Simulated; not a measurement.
# C2HGaO: results and run times by method

C2HGaO (SMILES [CH-]=[C]1[O][Ga]1) has 5 atoms, and is taken here with a charge of −1 and with spin multiplicity 2. A run at the r²SCAN-D4/def2-SVPD level (109 basis functions) took 4.5 s, on 2 threads of an Arm Neoverse V1. Every run below took under ten seconds.

Neighbour distances include: Ga–O 1.90 Å, Ga–C 2.05 Å, C–O 1.39 Å, C–C 1.29 Å. Single points, computed with an electronic-structure code. Settings: unrestricted. Each one ran with 2 threads of an Arm Neoverse V1.

| Method | Basis | Energy (hartree) | Wall time | Notes |
| --- | --- | --- | --- | --- |
| r²SCAN-D4 | def2-SVPD (109 functions) | −2076.38881 | 4.5 s | no search from other starts |
| HF | STO-3G (34 functions) | −2050.01278 | 3.9 s |  |

No cost ratio is given, since the runs differ in settings. ⟨S²⟩ of the unrestricted determinant reaches 2.26, against 0.75 for a pure spin state.

The r²SCAN-D4/def2-SVPD run was launched with `dft run input.yaml --threads 2 --pin off --max-ram 4350MiB --events-out events.jsonl --progress --plain --runs-dir runs`.

Each time is the wall time of a single run on a host shared with other jobs, which makes it rough. The times of the program are those of a development build of December 2026. Unless noted, its times include a search for a lower state from other starts. Results belong to these settings; their convergence is not shown here.
